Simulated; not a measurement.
# MgPd3 at 3 levels of theory: results, times and hardware

The system is a crystal of composition MgPd3. A run at the r²SCAN level (4 atoms, 12×12×12 k mesh) needed 65 s, on 1 thread of an Intel Xeon at 2.5 GHz (Skylake/Cascade Lake). Every run below took under five minutes.

Cell: 4 atoms, space group Pm-3m, edges of 3.969 Å, angles of 90°, 15.64 Å³ per atom. Single points with forces, stress, bands on a path, DOS, Bader charges and populations, computed with an electronic-structure code. Settings: a 12×12×12 k mesh; no spin polarisation. Each one ran with 1 thread of an Intel Xeon at 2.5 GHz (Skylake/Cascade Lake).

| Method | Basis | Gap (eV) | Pressure (GPa) | Wall time | Notes |
| --- | --- | --- | --- | --- | --- |
| PBE | PAW, 420 eV | none | 0.0 | 88 s | also fields on a grid |
| PBEsol | PAW, 420 eV | none | −6.4 | 48 s |  |
| r²SCAN | PAW, 500 eV | none | −3.8 | 65 s |  |

No ratio to PBE is drawn for r²SCAN, since the runs differ in settings.

The r²SCAN run was launched with `dft run input.yaml --threads 1 --pin off --max-ram 2560MiB --backend cpu --events-out ev --progress --plain --runs-dir out`.

Each time is the wall time of a single run on a host shared with other jobs, which makes it rough. The times of the program are those of a development build of December 2026. Results belong to these settings; their convergence is not shown here.
